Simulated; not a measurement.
What r²SCAN and CCSD(T) cost for C5H4N2

C5H4N2 (SMILES N#Cc1cc[nH]c1) has 11 atoms, and is taken here as neutral and with spin multiplicity 1. A run at the CCSD(T)/def2-SVP level (118 basis functions) finished in 20 s, on 2 threads of an Arm Neoverse V1. Every run below took under a minute.

Neighbour distances: C–N 1.17 to 1.38 Å, C–C 1.38 to 1.43 Å, N–H 1.01 Å, C–H 1.09 Å. Single points, run with an electronic-structure code. Hardware for each run: 2 threads of an Arm Neoverse V1.

Method   Basis                       Energy (hartree)  Correlation energy (hartree)  HOMO–LUMO gap (eV)  Dipole (D)  Wall time  Notes
PBE0     def2-SVPD (172 functions)   −301.86244        –                             6.51                6.54        6.0 s      also forces
MP2      def2-TZVPP (273 functions)  −301.82697        −1.16987                      –                   –           11 s       7 frozen orbitals
CCSD(T)  def2-SVP (118 functions)    −301.35434        −1.03372                      –                   –           20 s       7 frozen orbitals

No ratio to PBE0/def2-SVPD is drawn for MP2/def2-TZVPP or CCSD(T)/def2-SVP, since the runs differ in settings.

Another geometry was used too. Neighbour distances: C–N 1.15 to 1.36 Å, C–C 1.36 to 1.42 Å, N–H 1.01 Å, C–H 1.07 Å. Single point, run with an electronic-structure code. Settings: def2-SVP (118 functions); no search from other starts. r²SCAN-D4 took 2.2 s on 2 threads of an Arm Neoverse V1. Result: energy −302.02336 hartree.

The CCSD(T)/def2-SVP run was launched with:
    dft run input.yaml --threads 2 --pin off --max-ram 5220MiB --events-out events.jsonl --progress --plain --runs-dir runs

Each time is the wall time of a single run on a shared host, where other jobs can slow it. The times of the program are those of a development build of December 2026. Unless noted, its times include a search for a lower state from other starts. Results belong to these settings; their convergence is not shown here.
